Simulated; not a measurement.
# What r²SCAN and PBE0 cost for SiBr4

SiBr4 (SMILES Br[Si](Br)(Br)Br) has 5 atoms, and is taken here as neutral and with spin multiplicity 3, which need not be its ground state. A run at the PBE0/def2-SVPD level (188 basis functions) took 5.6 min, on 2 threads of an Intel Xeon at 2.5 GHz (Skylake/Cascade Lake). Every run below took under ten minutes.

Neighbour distances: Si–Br 2.21 Å. Single point, run with an electronic-structure code. Settings: def2-SVPD (188 functions); unrestricted. PBE0 took 5.6 min on 2 threads of an Intel Xeon at 2.5 GHz (Skylake/Cascade Lake). Result: energy −10583.47884 hartree.

Neighbour distances: Si–Br 2.21 Å. Single point, computed with an electronic-structure code. Settings: def2-SVP (146 functions); unrestricted; no search from other starts. r²SCAN-D4 took 23 s on 2 threads of an Intel Xeon at 2.5 GHz (Skylake/Cascade Lake). Result: energy −10584.72866 hartree.

The PBE0/def2-SVPD run was launched with `dft run input.yaml --threads 2 --pin off --max-ram 4350MiB --events-out events.jsonl --progress --plain --runs-dir runs`.

Times are wall-clock times, each measured once on a shared host, where other jobs can slow it. The times of the program are those of a development build of December 2026. Unless noted, its times include a search for a lower state from other starts. Results belong to these settings; their convergence is not shown here.
